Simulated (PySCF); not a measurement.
# The cost of calculations on C3H7NO2Si

C3H7NO2Si (SMILES C=N[SiH2]OC(C)=O) has 14 atoms, and is taken here as neutral and with spin multiplicity 1. An NMR calculation at the PBE0/pcSseg-1 level (161 basis functions) finished in 21 s in PySCF, on 1 thread of an Arm Neoverse V1. Every run below took under five minutes.

Neighbour distances include: Si–O 1.72 Å, Si–N 1.75 Å, C–O 1.21 to 1.34 Å, C–N 1.26 Å. NMR calculations, run with PySCF 2.14.0 (with in-house routines). Settings: density fitting. Each one ran with 1 thread of an Arm Neoverse V1.
- KT3 (pcSseg-2, 357 functions): 86 s; mean C shielding 61.6 ppm, mean H shielding 26.49 ppm, HOMO–LUMO gap 3.86 eV
- PBE0 (pcSseg-1, 161 functions; also field gradients): 21 s; mean C shielding 58.1 ppm, mean H shielding 26.41 ppm, HOMO–LUMO gap 6.19 eV

No ratio is drawn from the two times, since the runs differ in settings.

Each time is the wall time of a single run on a shared host, where other jobs can slow it. Results belong to these settings; their convergence is not shown here.
